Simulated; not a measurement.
# The cost of calculations on RuGa11O18

The system is a supercell of composition RuGa11O18. A run at the HSE06 level (30 atoms, 1×1×1 shifted k mesh) needed 62 s, on 8 threads of an Intel Xeon Platinum 8488C (Sapphire Rapids), building on an earlier run.

Cell: 30 atoms, edges of 9.250, 5.877 and 6.416 Å, angles of 103.3°, 103.9° and 90°, 10.96 Å³ per atom. Single points with forces, run with an electronic-structure code. Settings: a 1×1×1 shifted k mesh; spin-polarised; total moment held. Each run used 8 threads of an Intel Xeon Platinum 8488C (Sapphire Rapids).

| Method | Basis | Gap (eV) | Largest force (eV/Å) | Net moment (μB) | Wall time | Notes |
| --- | --- | --- | --- | --- | --- | --- |
| PBE | PAW (an earlier set), 550 eV | 0.44 | 0.021 | 1.00 | 4.2 s |  |
| r²SCAN | PAW (an earlier set), 500 eV | 1.01 | 0.412 | 1.00 | 7.2 s |  |
| HSE06 | PAW (an earlier set), 420 eV | 2.72 | 0.347 | 1.00 | 62 s | started from an earlier run; also populations, field gradients and analysis of states |

No ratio to PBE is drawn for r²SCAN or HSE06, since the runs differ in settings. At one k point in this cell, the results of HSE06 may be off.

The HSE06 run was launched with `dft run input.yaml --threads 8 --pin off --max-ram 18841MiB --backend cpu --events-out ev --progress --plain --runs-dir out`.

Each time is the wall time of a single run on a host shared with other jobs, which makes it rough. The program was a development build of December 2026, and later builds may differ in speed. With spin, its times can include a search for a lower state. Gaps lie between the cell's highest filled and lowest empty level on the k mesh. The 1×1×1 mesh is coarse, and a denser one would cost more. The results hold for the settings shown, and need not be converged.
